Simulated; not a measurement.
# How long does HSE06 take for InSe?

The system is a periodic cell of composition InSe. A run at the HSE06 level (72 atoms, 1×1×1 shifted k mesh) finished in 2.5 min, on one NVIDIA H100 GPU and 4 threads of an AMD EPYC 7R13 (Zen 3).

Cell: 72 atoms, space group R3m, edges of 11.921, 11.921 and 16.895 Å, angles of 76.4°, 76.4° and 60°, 27.79 Å³ per atom. Single points with forces, computed with an electronic-structure code. Settings: a 1×1×1 shifted k mesh; no spin polarisation. Each one ran with one NVIDIA H100 GPU and 4 threads of an AMD EPYC 7R13 (Zen 3).
- PBEsol (plane waves to 420 eV with PAW (an earlier set)): 6.2 s; gap 1.06 eV, largest force 0.177 eV/Å
- r²SCAN (plane waves to 500 eV with PAW (an earlier set); also stress): 8.7 s; gap 1.51 eV, pressure 3.2 GPa, largest force 0.068 eV/Å
- HSE06 (plane waves to 420 eV with PAW (an earlier set); also stress): 2.5 min; gap 1.88 eV, pressure 3.1 GPa, largest force 0.096 eV/Å

No ratio to PBEsol is drawn for r²SCAN or HSE06, since the runs differ in settings. From PBEsol to HSE06 the gap goes from 1.06 to 1.88 eV.

Times are wall-clock times, each measured once on a shared host, where other jobs can slow it. Other jobs may have used the GPU too. The program was a development build of December 2026, and later builds may differ in speed. Gaps are read on the k mesh, which can miss the band edges. Results belong to these settings; their convergence is not shown here.
